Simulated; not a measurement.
# InH5O3: results and run times by method

InH5O3 has 9 atoms, and is taken here as neutral and with spin multiplicity 1. A geometry optimisation at the CAM-B3LYP-D4/def2-SVP level (93 basis functions) took 56 s, on 2 threads of an Arm Neoverse V1. Every run below took under five minutes.

Neighbour distances at the start: In–O 2.14 to 2.32 Å, In–H 1.84 Å, O–H 0.97 to 0.99 Å. No bond of normal length joins InH3O2 and H2O, which come within 1.76 Å. Geometry optimisation, run with an electronic-structure code. Settings: def2-SVP (93 functions); core potential. CAM-B3LYP-D4 took 56 s on 2 threads of an Arm Neoverse V1. Result: energy −418.60860 hartree, dipole 2.60 D.

Neighbour distances at the start: In–O 2.16 to 2.36 Å, In–H 1.84 Å, O–H 0.97 to 0.99 Å. No bond of normal length joins InH3O2 and H2O, which come within 1.80 Å. Geometry optimisation, computed with an electronic-structure code. Settings: def2-SVP (93 functions); core potential. r²SCAN took 70 s on 2 threads of an Arm Neoverse V1. Result: energy −418.65730 hartree, dipole 2.58 D.

The CAM-B3LYP-D4 run was launched with `dft run input.yaml --threads 2 --pin off --max-ram 3072MiB --backend cpu --events-out ev --progress --plain --runs-dir out`.

Times are wall-clock times, each measured once on a shared host, where other jobs can slow it. The program was a development build of December 2026, and later builds may differ in speed. Unless noted, its times include a search for a lower state from other starts. The results hold for the settings shown, and need not be converged.
